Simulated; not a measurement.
# La3: results and run times by method

La3 has 3 atoms, and is taken here with a charge of −1 and with spin multiplicity 5, which need not be its ground state. A run at the RPA@PBE/def2-TZVPD level (129 basis functions) needed 17 s, on 4 threads of an Intel Xeon at 2.6 GHz, building on an earlier run.

Neighbour distances: La–La 3.05 to 3.50 Å. Single points, run with an electronic-structure code. Settings: def2-TZVPD (129 functions); unrestricted; no search from other starts; core potential; started from an earlier run. Hardware for each run: 4 threads of an Intel Xeon at 2.6 GHz.

| Method | Energy (hartree) | Correlation energy (hartree) | Wall time | Notes |
| --- | --- | --- | --- | --- |
| PBE-D4 | −94.68890 | – | 15 s |  |
| r²SCAN-D4 | −94.65618 | – | 24 s |  |
| CAM-B3LYP-D4 | −94.43457 | – | 21 s |  |
| HSE06-D4 | −94.60282 | – | 13 s |  |
| ωB97M-V | −94.29420 | – | 77 s |  |
| PBE-QIDH | −94.35362 | – | 26 s | no frozen orbitals |
| RPA@PBE | −94.25450 | −1.06911 | 17 s | no frozen orbitals |

No ratio to PBE-D4 is drawn for the higher levels, because of a start from an earlier run. The highest filled level lies above zero in at least one run, where the extra charge is then held only by the finite basis. ⟨S²⟩ of the unrestricted determinant reaches 7.02, against 6.00 for a pure spin state.

The RPA@PBE run was launched with `dft run in.yaml --threads 4 --pin off --events-out ev --progress --plain --max-ram 3916MiB`.

Each time is the wall time of a single run on a shared host, where other jobs can slow it. The program was a development build of December 2026, and later builds may differ in speed. Results belong to these settings; their convergence is not shown here.
